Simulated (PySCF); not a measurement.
# The cost of calculations on C3H5ClO2

C3H5ClO2 (SMILES O=C(O)CCCl) has 11 atoms, and is taken here as neutral and with spin multiplicity 1. A run at the ωB97X-D3(BJ)/ma-def2-TZVP level (246 basis functions) needed 10 s in PySCF, on 1 thread of an Arm Neoverse V1. Every run below took under a minute.

Neighbour distances include: C–Cl 1.79 Å, C–O 1.20 to 1.34 Å, C–C 1.50 to 1.51 Å, O–H 0.97 Å. Single points, computed with PySCF 2.14.0 (with in-house routines). Settings: density fitting. Each run used 1 thread of an Arm Neoverse V1.
- M06-L (aug-cc-pVDZ, 187 functions): 15 s; energy −728.00860 hartree, HOMO–LUMO gap 6.07 eV, dipole 2.03 D
- ωB97X-D3(BJ) (ma-def2-TZVP, 246 functions; continuum solvent, dichloromethane): 10 s; energy −728.22615 hartree, HOMO–LUMO gap 12.08 eV, dipole 2.46 D

No ratio is drawn from the two times, since the runs differ in settings.

Each time is the wall time of a single run on a host shared with other jobs, which makes it rough. Results belong to these settings; their convergence is not shown here.
